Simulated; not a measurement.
How long does CCSD(T) take for B3P2?

B3P2 has 5 atoms, and is taken here as neutral and with spin multiplicity 2. A run at the CCSD(T)/def2-TZVPP level (177 basis functions) took 29 s, on 4 threads of an Arm Neoverse V1, building on an earlier run. Every run below took under a minute.

Neighbour distances: P–P 2.32 Å, B–P 1.94 Å, B–B 1.61 Å. Single points, run with an electronic-structure code. Settings: unrestricted; no search from other starts; started from an earlier run. Hardware for each run: 4 threads of an Arm Neoverse V1.

Method     Basis                       Energy (hartree)  Correlation energy (hartree)  Dipole (D)  Wall time  Notes
BLYP-D4    def2-TZVP (167 functions)   −757.10941        –                             –           2.5 s
PBE-D4     def2-TZVP (167 functions)   −756.72177        –                             0.17        2.8 s      also forces
r²SCAN-D4  def2-TZVP (167 functions)   −757.04194        –                             –           6.5 s
PBE0-D4    def2-TZVP (167 functions)   −756.77617        –                             –           4.0 s
PBE-QIDH   def2-TZVP (167 functions)   −756.57014        –                             –           6.5 s      13 frozen orbitals
CCSD(T)    def2-TZVPP (177 functions)  −755.99820        −0.63619                      –           29 s       13 frozen orbitals

No ratio to PBE-D4/def2-TZVP is drawn for the higher levels, since the runs differ in settings. ⟨S²⟩ of the unrestricted determinant reaches 1.23, against 0.75 for a pure spin state. The T1 diagnostic reaches 0.052, so coupled cluster is less dependable here than usual.

The CCSD(T)/def2-TZVPP run was launched with:
    dft run in.yaml --threads 4 --pin off --events-out ev --progress --plain --max-ram 4787MiB

Each time is the wall time of a single run on a shared host, where other jobs can slow it. The program was a development build of December 2026, and later builds may differ in speed. The results hold for the settings shown, and need not be converged.
